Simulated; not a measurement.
# C2H4BK: results and run times by method

C2H4BK has 8 atoms, and is taken here as neutral and with spin multiplicity 1. A run at the r²SCAN-D4/def2-SVP level (86 basis functions) needed 0.76 s, on 2 threads of an Intel Xeon 6975P-C (Granite Rapids). Every run below took under ten seconds.

Neighbour distances include: K–C 2.70 to 3.43 Å, K–B 2.95 Å, C–C 1.52 Å, B–C 1.44 to 1.58 Å. Single points, run with an electronic-structure code. Each one ran with 2 threads of an Intel Xeon 6975P-C (Granite Rapids).

| Method | Basis | Energy (hartree) | Wall time | Notes |
| --- | --- | --- | --- | --- |
| r²SCAN-D4 | def2-SVP (86 functions) | −703.05882 | 0.76 s | no search from other starts |
| HF | STO-3G (32 functions) | −694.49222 | 0.10 s |  |

No ratio is drawn from the two times, since the runs differ in settings.

The r²SCAN-D4/def2-SVP run was launched with `dft run input.yaml --threads 2 --pin off --max-ram 4350MiB --events-out events.jsonl --progress --plain --runs-dir runs`.

Each time is the wall time of a single run on a shared host, where other jobs can slow it. The times of the program are those of a development build of December 2026. Unless noted, its times include a search for a lower state from other starts. The results hold for the settings shown, and need not be converged.
